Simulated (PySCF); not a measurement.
# C7H5F2Se at 2 levels of theory: results, times and hardware

C7H5F2Se (SMILES FC(F)c1ccccc1[Se-]) has 15 atoms, and is taken here with a charge of −1 and with spin multiplicity 1. An NMR calculation at the PBE0/pcSseg-1 level (219 basis functions) took 79 s in PySCF, on 1 thread of an Arm Neoverse N1.

Neighbour distances: C–Se 1.88 Å, C–F 1.37 Å, C–C 1.39 to 1.49 Å, C–H 1.09 to 1.10 Å. TDDFT calculation with polarisability, computed with PySCF 2.14.0 (with in-house routines). Settings: def2-SVPD (267 functions); density fitting; continuum solvent, water. CAM-B3LYP (6 singlets) took 2.2 min on 1 thread of an Arm Neoverse N1. Result: lowest singlet excitation 4.02 eV, HOMO–LUMO gap 6.80 eV.

The geometry is the same as above. NMR calculation with field gradients and a triplet excitation, computed with PySCF 2.14.0 (with in-house routines). Settings: pcSseg-1 (219 functions); density fitting; continuum solvent, water. PBE0 took 79 s on 1 thread of an Arm Neoverse N1. Result: mean C shielding 46.3 ppm, mean H shielding 23.67 ppm, HOMO–LUMO gap 4.58 eV.

Times are wall-clock times, each measured once on a shared host, where other jobs can slow it. Results belong to these settings; their convergence is not shown here.
